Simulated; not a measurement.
# YPt: results and run times by method

The system is a crystal of composition YPt. A run at the r²SCAN level (2 atoms, 6×6×6 k mesh) needed 5.6 s, on 1 thread of an Arm Neoverse V1. Every run below took under ten seconds.

Cell: 2 atoms, space group R-3m, edges of 5.353 Å, angles of 34.3°, 21.76 Å³ per atom. Single points with forces and stress, computed with an electronic-structure code. Settings: a 6×6×6 k mesh; no spin polarisation. Hardware for each run: 1 thread of an Arm Neoverse V1.

| Method | Basis | Gap (eV) | Pressure (GPa) | Wall time |
| --- | --- | --- | --- | --- |
| PBE | PAW, 420 eV | none | −2.2 | 1.6 s |
| r²SCAN | PAW, 500 eV | none | −4.0 | 5.6 s |

No ratio is drawn from the two times, since the runs differ in settings.

The r²SCAN run was launched with `dft run input.yaml --threads 1 --pin off --max-ram 3072MiB --backend cpu --events-out ev --progress --plain --runs-dir out`.

Times are wall-clock times, each measured once on a host shared with other jobs, which makes it rough. The program was a development build of December 2026, and later builds may differ in speed. The results hold for the settings shown, and need not be converged.
